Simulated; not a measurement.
# C3H9AlOSi at 2 levels of theory: results, times and hardware

C3H9AlOSi has 15 atoms, and is taken here as neutral and with spin multiplicity 3, which need not be its ground state. A run at the PBE0/def2-SVPD level (203 basis functions) needed 9.9 s, on 2 threads of an Intel Xeon 6975P-C (Granite Rapids). Every run below took under a minute.

Neighbour distances include: Al–O 1.77 Å, Si–C 1.84 Å, Al–C 1.95 Å, C–O 1.31 Å. Single point, run with an electronic-structure code. Settings: def2-SVPD (203 functions); unrestricted. PBE0 took 9.9 s on 2 threads of an Intel Xeon 6975P-C (Granite Rapids). Result: energy −726.00137 hartree.

Another geometry was used too. Neighbour distances include: Al–O 1.66 Å, Si–C 1.87 Å, Al–C 1.99 Å, C–O 1.34 Å. Single point, computed with an electronic-structure code. Settings: def2-SVP (137 functions); unrestricted; no search from other starts. r²SCAN-D4 took 3.0 s on 2 threads of an Intel Xeon 6975P-C (Granite Rapids). Result: energy −726.27605 hartree.

The PBE0/def2-SVPD run was launched with `dft run input.yaml --threads 2 --pin off --max-ram 5220MiB --events-out events.jsonl --progress --plain --runs-dir runs`.

Times are wall-clock times, each measured once on a shared host, where other jobs can slow it. The times of the program are those of a development build of December 2026. Unless noted, its times include a search for a lower state from other starts. Results belong to these settings; their convergence is not shown here.
